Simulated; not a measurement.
C3H6GaN at 11 levels of theory: results, times and hardware

C3H6GaN (SMILES [GaH2][CH2]N1C=C1) has 11 atoms, and is taken here as neutral and with spin multiplicity 1. A run at the CCSD(T)/def2-TZVPP level (256 basis functions) finished in 2.3 min, on 4 threads of an Intel Xeon at 2.8 GHz. Every run below took under five minutes.

Neighbour distances include: Ga–C 1.98 Å, C–N 1.47 to 1.50 Å, C–C 1.27 Å, Ga–H 1.57 Å. Single points, computed with an electronic-structure code. Each one ran with 4 threads of an Intel Xeon at 2.8 GHz.

Method      Basis                       Energy (hartree)  Correlation energy (hartree)  HOMO–LUMO gap (eV)  Dipole (D)  Wall time  Notes
LDA         def2-TZVPP (256 functions)  −2092.85535       –                             2.32                –           1.6 s
BLYP-D4     def2-TZVPP (256 functions)  −2097.44696       –                             2.38                –           2.2 s
B97M-V      def2-TZVPP (256 functions)  −2097.05789       –                             2.85                –           7.5 s
r²SCAN-D4   def2-TZVPP (256 functions)  −2097.31560       –                             2.93                1.74        4.7 s      also forces
HSE06-D4    def2-TZVPP (256 functions)  −2096.96302       –                             3.78                –           3.7 s
PBE0-D4     def2-TZVPP (256 functions)  −2096.97401       –                             4.55                –           3.3 s
r²SCANh-D4  def2-TZVPP (256 functions)  −2097.29536       –                             3.70                –           4.8 s
B2PLYP      def2-TZVPP (256 functions)  −2096.91080       –                             –                   –           6.5 s      13 frozen orbitals
MP2         def2-QZVPP (497 functions)  −2095.94636       −1.21881                      –                   –           30 s       13 frozen orbitals
RPA@PBE     def2-TZVPP (256 functions)  −2096.09270       −1.48124                      –                   –           7.0 s      13 frozen orbitals
CCSD(T)     def2-TZVPP (256 functions)  −2095.67420       −0.99511                      –                   –           2.3 min    13 frozen orbitals

On like hardware and at like settings, B2PLYP/def2-TZVPP took about 4.2 times as long as LDA/def2-TZVPP, RPA@PBE/def2-TZVPP about 4.5 times and CCSD(T)/def2-TZVPP about 89 times. No ratio to LDA/def2-TZVPP is drawn for r²SCAN-D4/def2-TZVPP or MP2/def2-QZVPP, since the runs differ in settings.

The CCSD(T)/def2-TZVPP run was launched with:
    dft run in.yaml --threads 4 --pin off --events-out ev --progress --plain --max-ram 10444MiB

Each time is the wall time of a single run on a host shared with other jobs, which makes it rough. The times of the program are those of a development build of December 2026. Unless noted, its times include a search for a lower state from other starts. Results belong to these settings; their convergence is not shown here.
